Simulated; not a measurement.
# CH7F2NSi2 at 3 levels of theory: results, times and hardware

CH7F2NSi2 (SMILES CN([SiH3])[SiH](F)F) has 13 atoms, and is taken here as neutral and with spin multiplicity 1. A run at the CCSD(T)/def2-SVP level (127 basis functions) needed 17 s, on 2 threads of an Intel Xeon at 2.7 GHz. Every run below took under a minute.

Neighbour distances include: Si–F 1.61 to 1.62 Å, Si–N 1.71 to 1.76 Å, C–N 1.46 Å, Si–H 1.48 to 1.50 Å. Single points, run with an electronic-structure code. Each run used 2 threads of an Intel Xeon at 2.7 GHz.
- MP2 (def2-TZVPP, 306 functions; 14 frozen orbitals): 9.3 s; energy −874.60727 hartree, correlation energy −1.12860 hartree
- CCSD(T) (def2-SVP, 127 functions; 14 frozen orbitals): 17 s; energy −873.84258 hartree, correlation energy −0.94973 hartree

No cost ratio is given, since the runs differ in settings.

Another geometry was used too. Neighbour distances include: Si–F 1.59 to 1.60 Å, Si–N 1.71 to 1.75 Å, C–N 1.45 Å, Si–H 1.44 to 1.47 Å. Single point, run with an electronic-structure code. Settings: def2-SVP (127 functions); no search from other starts. r²SCAN-D4 took 2.7 s on 2 threads of an Intel Xeon at 2.7 GHz. Result: energy −875.29356 hartree.

The CCSD(T)/def2-SVP run was launched with `dft run input.yaml --threads 2 --pin off --max-ram 4350MiB --events-out events.jsonl --progress --plain --runs-dir runs`.

Times are wall-clock times, each measured once on a host shared with other jobs, which makes it rough. The times of the program are those of a development build of December 2026. Unless noted, its times include a search for a lower state from other starts. The results hold for the settings shown, and need not be converged.
